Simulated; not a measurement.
The cost of calculations on Al2SiH5F

Al2SiH5F has 9 atoms, and is taken here as neutral and with spin multiplicity 1. A run at the CCSD(T)/def2-SVP level (93 basis functions) took 11 s, on 1 thread of an Intel Xeon at 2.5 GHz (Skylake/Cascade Lake). Every run below took under a minute.

Neighbour distances: Al–Si 2.45 to 2.51 Å, Al–F 1.81 to 1.99 Å, Si–H 1.51 Å, Al–H 1.59 to 1.60 Å. Single points, computed with an electronic-structure code. Hardware for each run: 1 thread of an Intel Xeon at 2.5 GHz (Skylake/Cascade Lake).

Method   Basis                       Energy (hartree)  Correlation energy (hartree)  HOMO–LUMO gap (eV)  Dipole (D)  Wall time  Notes
PBE0     def2-TZVPD (214 functions)  −876.87474        –                             4.40                2.62        27 s       also forces
MP2      def2-TZVPP (227 functions)  −875.78452        −0.53977                      –                   –           18 s       16 frozen orbitals
CCSD(T)  def2-SVP (93 functions)     −875.32928        −0.47821                      –                   –           11 s       16 frozen orbitals

No ratio to PBE0/def2-TZVPD is drawn for MP2/def2-TZVPP or CCSD(T)/def2-SVP, since the runs differ in settings.

The CCSD(T)/def2-SVP run was launched with:
    dft run input.yaml --threads 1 --pin off --max-ram 2610MiB --events-out events.jsonl --progress --plain --runs-dir runs

Times are wall-clock times, each measured once on a shared host, where other jobs can slow it. The times of the program are those of a development build of December 2026. Unless noted, its times include a search for a lower state from other starts. Results belong to these settings; their convergence is not shown here.
